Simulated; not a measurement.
# How long does r²SCAN take for C2H4GaNaO?

C2H4GaNaO has 9 atoms, and is taken here as neutral and with spin multiplicity 1. A run at the r²SCAN-D4/def2-SVP level (109 basis functions) took 1.2 s, on 2 threads of an AMD EPYC 9R45 (Zen 5). Every run below took under ten seconds.

Neighbour distances include: Na–Ga 2.88 Å, Ga–O 1.81 Å, Na–O 2.24 Å, Na–C 2.59 to 2.82 Å. Single points, run with an electronic-structure code. Hardware for each run: 2 threads of an AMD EPYC 9R45 (Zen 5).
- r²SCAN-D4 (def2-SVP, 109 functions; no search from other starts): 1.2 s; energy −2240.40694 hartree
- HF (STO-3G, 46 functions): 0.44 s; energy −2211.55983 hartree

No cost ratio is given, since the runs differ in settings.

The r²SCAN-D4/def2-SVP run was launched with `dft run input.yaml --threads 2 --pin off --max-ram 4350MiB --events-out events.jsonl --progress --plain --runs-dir runs`.

Each time is the wall time of a single run on a host shared with other jobs, which makes it rough. The times of the program are those of a development build of December 2026. Unless noted, its times include a search for a lower state from other starts. The results hold for the settings shown, and need not be converged.
